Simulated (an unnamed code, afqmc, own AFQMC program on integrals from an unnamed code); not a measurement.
SiH2Br: results and run times by method

SiH2Br has 4 atoms, and is taken here as neutral and with spin multiplicity 2. A run at the CCSDT(Q)/cc-pVDZ level (55 basis functions) finished in 51 s in the unnamed code, on 1 thread of an Arm Neoverse V2.

Neighbour distances: Br–H 1.42 Å, Si–H 1.53 Å. No bond of normal length joins HBr and SiH, which come within 1.79 Å. The geometry need not be a minimum. Single points, run with the unnamed code.

Method          Basis                      Energy (hartree)  Correlation energy (hartree)  Dipole (D)  Wall time  Hardware                                            Notes
LDA             cc-pVDZ (55 functions)     −2859.95428       –                             –           6.0 s      1 thread, Arm Neoverse V2                           unrestricted
PBE             cc-pVDZ (55 functions)     −2864.16442       –                             –           9.0 s      1 thread, Arm Neoverse V2                           unrestricted
r²SCAN          cc-pVDZ (55 functions)     −2864.65687       –                             1.72        21 s       1 thread, Arm Neoverse V2                           unrestricted; also forces
HF              cc-pVDZ (55 functions)     −2862.37081       –                             –           3.4 s      1 thread, Arm Neoverse V2                           unrestricted
B3LYP           cc-pVDZ (55 functions)     −2864.75465       –                             –           9.5 s      1 thread, Arm Neoverse V2                           unrestricted
PBE0            cc-pVDZ (55 functions)     −2864.28054       –                             2.29        14 s       1 thread, Arm Neoverse V2                           unrestricted; also forces
ωB97M-V         cc-pVDZ (55 functions)     −2864.52668       –                             2.31        18 s       1 thread, Arm Neoverse V2                           unrestricted; also forces
B2PLYP          cc-pVDZ (55 functions)     −2864.13737       –                             –           5.5 s      1 thread, Arm Neoverse V2                           19 frozen orbitals; unrestricted
MP2             def2-mTZVP (64 functions)  −2862.67921       −0.28882                      –           5.0 s      1 thread, Arm Neoverse V2                           14 frozen orbitals; unrestricted; also forces
RPA@PBE         cc-pVDZ (55 functions)     −2862.72883       −0.38176                      –           15 s       1 thread, Arm Neoverse V2                           19 frozen orbitals; unrestricted
SC-NEVPT2(3,3)  cc-pVTZ (105 functions)    −2862.73088       –                             –           6.0 s      1 × NVIDIA H100 + 2 threads, AMD EPYC 7R13 (Zen 3)  frozen core; restricted open-shell
CCSD(T)         cc-pVDZ (55 functions)     −2862.61424       −0.24372                      –           1.2 s      1 thread, Arm Neoverse V2                           19 frozen orbitals; unrestricted; no search from other starts
CCSDT(Q)        cc-pVDZ (55 functions)     −2862.61621       −0.24572                      –           51 s       1 thread, Arm Neoverse V2                           19 frozen orbitals; unrestricted

No ratio to PBE/cc-pVDZ is drawn for the higher levels, because of different hardware or settings or searches for a lower state.

The geometry is the same as above. Single point, run with afqmc (an in-house AFQMC program). Settings: cc-pVTZ (105 functions); unrestricted; 13 correlated electrons; integrals made beforehand; AFQMC/CISD (phaseless, with the CISD trial state; statistical error 0.21 millihartree). Result: energy −2862.78049 hartree.

A busy host probably lengthened the run of AFQMC/CISD.

The CCSDT(Q)/cc-pVDZ run was launched with:
    dft run in.yaml --threads 1 --pin off --events-out ev --progress --plain --max-ram 2393MiB

Times are wall-clock times, each measured once on a shared host, where other jobs can slow it. Other jobs may have used the GPU too. The times of the unnamed code are those of a development build of December 2026. Unless noted, its times include a search for a lower state from other starts. The results hold for the settings shown, and need not be converged.
